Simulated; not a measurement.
The cost of calculations on GeSi3H

GeSi3H (SMILES [Si]=[SiH][Ge]#[Si]) has 5 atoms, and is taken here as neutral and with spin multiplicity 2. A run at the r²SCAN-D4/def2-SVP level (91 basis functions) finished in 6.9 s, on 2 threads of an AMD EPYC 7R43 (Zen 3). Every run below took under ten seconds.

Neighbour distances: Ge–Si 2.31 to 2.34 Å, Si–Si 2.21 Å, Si–H 1.50 Å. Single points, computed with an electronic-structure code. Settings: unrestricted. Each one ran with 2 threads of an AMD EPYC 7R43 (Zen 3).

Method     Basis                    Energy (hartree)  Wall time  Notes
r²SCAN-D4  def2-SVP (91 functions)  −2945.31675       6.9 s      no search from other starts
HF         STO-3G (46 functions)    −2908.90724       8.7 s

No ratio is drawn from the two times, since the runs differ in settings. ⟨S²⟩ of the unrestricted determinant reaches 1.45, against 0.75 for a pure spin state.

The r²SCAN-D4/def2-SVP run was launched with:
    dft run input.yaml --threads 2 --pin off --max-ram 4350MiB --events-out events.jsonl --progress --plain --runs-dir runs

Each time is the wall time of a single run on a host shared with other jobs, which makes it rough. The times of the program are those of a development build of December 2026. Unless noted, its times include a search for a lower state from other starts. The results hold for the settings shown, and need not be converged.
